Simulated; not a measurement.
CH2FGe: results and run times by method

CH2FGe (SMILES [CH-]=[GeH][F]) has 5 atoms, and is taken here with a charge of −1 and with spin multiplicity 1. A run at the CCSD(T)/def2-TZVPPD level (165 basis functions) finished in 39 s, on 2 threads of an Intel Xeon Platinum 8375C (Ice Lake). Every run below took under a minute.

Neighbour distances: Ge–F 2.09 Å, Ge–C 1.79 Å, Ge–H 1.63 Å, C–H 1.11 Å. Single points, computed with an electronic-structure code. Each run used 2 threads of an Intel Xeon Platinum 8375C (Ice Lake).

Method     Basis                     Energy (hartree)  HOMO–LUMO gap (eV)  Wall time  Notes
r²SCAN-D4  def2-SVPD (97 functions)  −2215.67127       2.95                1.6 s      no search from other starts
HF         STO-3G (30 functions)     −2187.97498       –                   0.22 s

No cost ratio is given, since the runs differ in settings.

Another geometry was used too. Neighbour distances: Ge–F 1.86 Å, Ge–C 1.76 Å, Ge–H 1.55 Å, C–H 1.11 Å. Single point, computed with an electronic-structure code. Settings: def2-TZVPPD (165 functions). CCSD(T) (11 frozen orbitals) took 39 s on 2 threads of an Intel Xeon Platinum 8375C (Ice Lake). Result: energy −2214.55009 hartree, correlation energy −0.73714 hartree.

The CCSD(T)/def2-TZVPPD run was launched with:
    dft run input.yaml --threads 2 --pin off --max-ram 4350MiB --events-out events.jsonl --progress --plain --runs-dir runs

Times are wall-clock times, each measured once on a shared host, where other jobs can slow it. The times of the program are those of a development build of December 2026. Unless noted, its times include a search for a lower state from other starts. The results hold for the settings shown, and need not be converged.
